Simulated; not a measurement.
# How long does r²SCAN take for CHCuFGaO?

CHCuFGaO has 6 atoms, and is taken here as neutral and with spin multiplicity 1. A run at the r²SCAN-D4/def2-SVP level (110 basis functions) took 3.0 s, on 2 threads of an Arm Neoverse V1.

Neighbour distances include: Ga–F 1.80 Å, Ga–C 2.42 Å, Cu–O 1.77 Å, Cu–C 2.02 Å. Single points, computed with an electronic-structure code. Hardware for each run: 2 threads of an Arm Neoverse V1.

| Method | Basis | Energy (hartree) | Wall time | Notes |
| --- | --- | --- | --- | --- |
| r²SCAN-D4 | def2-SVP (110 functions) | −3778.35737 | 3.0 s | no search from other starts |
| HF | STO-3G (52 functions) | −3730.86179 | 4.8 s |  |

No ratio is drawn from the two times, since the runs differ in settings.

The r²SCAN-D4/def2-SVP run was launched with `dft run input.yaml --threads 2 --pin off --max-ram 4350MiB --events-out events.jsonl --progress --plain --runs-dir runs`.

Times are wall-clock times, each measured once on a host shared with other jobs, which makes it rough. The program was a development build of December 2026, and later builds may differ in speed. Unless noted, its times include a search for a lower state from other starts. The results hold for the settings shown, and need not be converged.
